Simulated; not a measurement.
# C4H16P2Pt at 7 levels of theory: results, times and hardware

C4H16P2Pt has 23 atoms, and is taken here as neutral and with spin multiplicity 1. A run at the RPA@PBE/def2-TZVP level (334 basis functions) finished in 34 s, on 4 threads of an Arm Neoverse N1, building on an earlier run. Every run below took under a minute.

Neighbour distances include: Pt–P 2.27 Å, C–P 1.83 Å, Pt–H 1.66 Å, P–H 1.42 Å. Single points, run with an electronic-structure code. Settings: def2-TZVP (334 functions); no search from other starts; core potential; started from an earlier run. Hardware for each run: 4 threads of an Arm Neoverse N1.

| Method | Energy (hartree) | Correlation energy (hartree) | HOMO–LUMO gap (eV) | Dipole (D) | Wall time | Notes |
| --- | --- | --- | --- | --- | --- | --- |
| PBE-D4 | −963.79153 | – | 3.78 | – | 9.0 s |  |
| revPBE-D4 | −964.25121 | – | 3.82 | – | 9.0 s |  |
| r²SCAN-D4 | −964.19255 | – | 4.20 | – | 19 s |  |
| PBE0-D4 | −963.83171 | – | 5.76 | 0.10 | 27 s | also forces |
| r²SCANh-D4 | −964.15680 | – | 4.94 | – | 25 s |  |
| MP2 | −962.35040 | −1.53308 | – | – | 19 s | 14 frozen orbitals |
| RPA@PBE | −963.12888 | −2.41077 | – | – | 34 s | 14 frozen orbitals |

No ratio to PBE-D4 is drawn for the higher levels, because of different settings or a start from an earlier run.

The RPA@PBE run was launched with `dft run in.yaml --threads 4 --pin off --events-out ev --progress --plain --max-ram 8704MiB`.

Times are wall-clock times, each measured once on a host shared with other jobs, which makes it rough. The program was a development build of December 2026, and later builds may differ in speed. Results belong to these settings; their convergence is not shown here.
